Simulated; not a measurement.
# How long does CCSD(T) take for CH9BSSi?

CH9BSSi (SMILES C[BH2-][SH+][SiH3]) has 13 atoms, and is taken here as neutral and with spin multiplicity 1. A run at the CCSD(T)/def2-SVP level (109 basis functions) took 13 s, on 2 threads of an Intel Xeon at 2.5 GHz (Skylake/Cascade Lake).

Neighbour distances include: Si–S 2.20 Å, B–S 2.19 Å, B–C 1.59 Å, S–H 1.36 Å. Single points, computed with an electronic-structure code. Each one ran with 2 threads of an Intel Xeon at 2.5 GHz (Skylake/Cascade Lake).
- MP2 (def2-TZVPP, 272 functions; 12 frozen orbitals): 15 s; energy −754.92126 hartree, correlation energy −0.62263 hartree
- CCSD(T) (def2-SVP, 109 functions; 12 frozen orbitals): 13 s; energy −754.56725 hartree, correlation energy −0.58179 hartree

No ratio is drawn from the two times, since the runs differ in settings.

Another geometry was used too. Neighbour distances include: Si–S 2.19 Å, B–S 2.10 Å, B–C 1.60 Å, S–H 1.33 Å. Single point, run with an electronic-structure code. Settings: def2-SVP (109 functions); no search from other starts. r²SCAN-D4 took 3.6 s on 2 threads of an Intel Xeon at 2.5 GHz (Skylake/Cascade Lake). Result: energy −755.68115 hartree.

The CCSD(T)/def2-SVP run was launched with `dft run input.yaml --threads 2 --pin off --max-ram 4350MiB --events-out events.jsonl --progress --plain --runs-dir runs`.

Each time is the wall time of a single run on a shared host, where other jobs can slow it. The times of the program are those of a development build of December 2026. Unless noted, its times include a search for a lower state from other starts. Results belong to these settings; their convergence is not shown here.
